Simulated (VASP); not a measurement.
# Ga8O11: results and run times by method

The system is a periodic cell of composition Ga8O11. A run at the HSE06 level (19 atoms, 1×1×1 k mesh) finished in 2.6 min in VASP, with 1 MPI rank on an Intel Xeon Platinum 8375C (Ice Lake).

Cell: 19 atoms, space group P1, edges of 12.230, 3.040 and 5.800 Å, angles of 90°, 103.7° and 90°, 11.03 Å³ per atom. Single points with forces and stress, computed with VASP 6.6.1. Settings: plane waves to 520 eV with PAW (Ga_d, O); a 1×1×1 k mesh; no spin polarisation. Each one ran with 1 MPI rank on an Intel Xeon Platinum 8375C (Ice Lake).

| Method | Pressure (GPa) | Largest force (eV/Å) | Wall time | Notes |
| --- | --- | --- | --- | --- |
| PBE | 20.6 | 3.260 | 42 s |  |
| HSE06 | 11.8 | 3.121 | 2.6 min | PRECFOCK = Fast |

No cost ratio is given, because of possibly different loads on the hosts. The forces show that the atoms are well away from equilibrium. The time of HSE06 includes a first step with PBE, which took 38 s.

Each step of the HSE06 run was launched with `mpirun -np 1 vasp_gam > vasp.out`.

Each time is the wall time of a single run on a shared host, where other jobs can slow it. The 1×1×1 mesh is coarse, and a denser one would cost more. Results belong to these settings; their convergence is not shown here.
